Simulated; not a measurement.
# C6H5F3Ge: results and run times by method

C6H5F3Ge (SMILES [F][Ge]([F])([F])[c]1ccccc1) has 15 atoms, and is taken here as neutral and with spin multiplicity 1. A run at the CCSD(T)/def2-TZVPP level (397 basis functions) finished in 58 s, on one NVIDIA H100 GPU and 4 threads of an AMD EPYC 7R13 (Zen 3).

Neighbour distances: Ge–F 1.71 Å, Ge–C 1.91 Å, C–C 1.39 Å, C–H 1.08 Å. Single points, run with an electronic-structure code. Hardware for each run: one NVIDIA H100 GPU and 4 threads of an AMD EPYC 7R13 (Zen 3).

| Method | Basis | Energy (hartree) | Correlation energy (hartree) | HOMO–LUMO gap (eV) | Dipole (D) | Wall time | Notes |
| --- | --- | --- | --- | --- | --- | --- | --- |
| LDA | def2-TZVPP (397 functions) | −2601.35404 | – | 4.80 | – | 16 s |  |
| revPBE-D4 | def2-TZVPP (397 functions) | −2608.24938 | – | 4.85 | – | 8.0 s |  |
| B97M-V | def2-TZVPP (397 functions) | −2608.05714 | – | 5.18 | – | 17 s |  |
| r²SCAN-D4 | def2-TZVPP (397 functions) | −2608.27812 | – | 5.16 | 4.67 | 11 s | also forces |
| HSE06-D4 | def2-TZVPP (397 functions) | −2607.69778 | – | 5.91 | – | 12 s |  |
| PBE0-D4 | def2-TZVPP (397 functions) | −2607.72273 | – | 6.68 | – | 26 s |  |
| r²SCAN0-D4 | def2-TZVPP (397 functions) | −2608.19202 | – | 6.89 | – | 9.0 s |  |
| B2PLYP | def2-TZVPP (397 functions) | −2607.81361 | – | – | – | 5.5 s | 18 frozen orbitals |
| MP2 | def2-QZVPP (752 functions) | −2606.55270 | −2.32213 | – | – | 16 s | 18 frozen orbitals |
| RPA@PBE | def2-TZVPP (397 functions) | −2606.97614 | −2.93463 | – | – | 8.5 s | 18 frozen orbitals |
| CCSD(T) | def2-TZVPP (397 functions) | −2606.18566 | −2.02106 | – | – | 58 s | 18 frozen orbitals |

No ratio to LDA/def2-TZVPP is drawn for the higher levels, because of different settings or a GPU on a shared host.

The CCSD(T)/def2-TZVPP run was launched with `dft run in.yaml --threads 4 --pin off --events-out ev --progress --plain --max-ram 66560MiB --backend cuda --devices 0, --max-vram 37GiB`.

Times are wall-clock times, each measured once on a shared host, where other jobs can slow it. Other jobs may have used the GPU too. The times of the program are those of a development build of December 2026. Unless noted, its times include a search for a lower state from other starts. The results hold for the settings shown, and need not be converged.
